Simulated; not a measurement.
# The cost of calculations on C2H11NO2Si2

C2H11NO2Si2 (SMILES CO[SiH](N[SiH3])OC) has 18 atoms, and is taken here as neutral and with spin multiplicity 1. A run at the CCSD(T)/def2-SVP level (161 basis functions) needed 60 s, on 2 threads of an Intel Xeon at 2.7 GHz.

Neighbour distances include: Si–O 1.66 Å, Si–N 1.73 to 1.74 Å, C–O 1.41 Å, Si–H 1.48 to 1.50 Å. Single points, run with an electronic-structure code. Each run used 2 threads of an Intel Xeon at 2.7 GHz.

| Method | Basis | Energy (hartree) | Correlation energy (hartree) | Wall time | Notes |
| --- | --- | --- | --- | --- | --- |
| MP2 | def2-TZVPP (393 functions) | −865.74583 | −1.27876 | 20 s | 15 frozen orbitals |
| CCSD(T) | def2-SVP (161 functions) | −865.02668 | −1.11992 | 60 s | 15 frozen orbitals |

No ratio is drawn from the two times, since the runs differ in settings.

Another geometry was used too. Neighbour distances include: Si–O 1.62 to 1.63 Å, Si–N 1.72 to 1.73 Å, C–O 1.40 Å, Si–H 1.46 to 1.47 Å. Single point, computed with an electronic-structure code. Settings: def2-SVP (161 functions); no search from other starts. r²SCAN-D4 took 2.5 s on 2 threads of an Intel Xeon at 2.7 GHz. Result: energy −866.51037 hartree, HOMO–LUMO gap 6.77 eV.

The CCSD(T)/def2-SVP run was launched with `dft run input.yaml --threads 2 --pin off --max-ram 5220MiB --events-out events.jsonl --progress --plain --runs-dir runs`.

Each time is the wall time of a single run on a host shared with other jobs, which makes it rough. The times of the program are those of a development build of December 2026. Unless noted, its times include a search for a lower state from other starts. The results hold for the settings shown, and need not be converged.
